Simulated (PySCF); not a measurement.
# How long does PBE0 take for C5H6FGaS?

C5H6FGaS (SMILES [CH3][GaH][c]1ccc(F)s1) has 14 atoms, and is taken here as neutral and with spin multiplicity 1. An NMR calculation at the PBE0/pcSseg-1 level (197 basis functions) finished in 32 s in PySCF, on 1 thread of an Arm Neoverse V1. Every run below took under five minutes.

Neighbour distances include: Ga–C 2.00 to 2.02 Å, C–S 1.73 to 1.74 Å, C–F 1.33 Å, C–C 1.36 to 1.41 Å. NMR calculations, computed with PySCF 2.14.0 (with in-house routines). Settings: density fitting. Hardware for each run: 1 thread of an Arm Neoverse V1.

| Method | Basis | Mean C shielding (ppm) | Mean H shielding (ppm) | HOMO–LUMO gap (eV) | Wall time | Notes |
| --- | --- | --- | --- | --- | --- | --- |
| PBE0 | pcSseg-1 (197 functions) | 68.9 | 27.82 | 5.27 | 32 s | also field gradients |
| ωB97X-D | aug-cc-pVDZ (255 functions) | 84.9 | 27.98 | 8.82 | 78 s | continuum solvent, acetone |

No ratio is drawn from the two times, since the runs differ in settings.

Times are wall-clock times, each measured once on a host shared with other jobs, which makes it rough. Results belong to these settings; their convergence is not shown here.
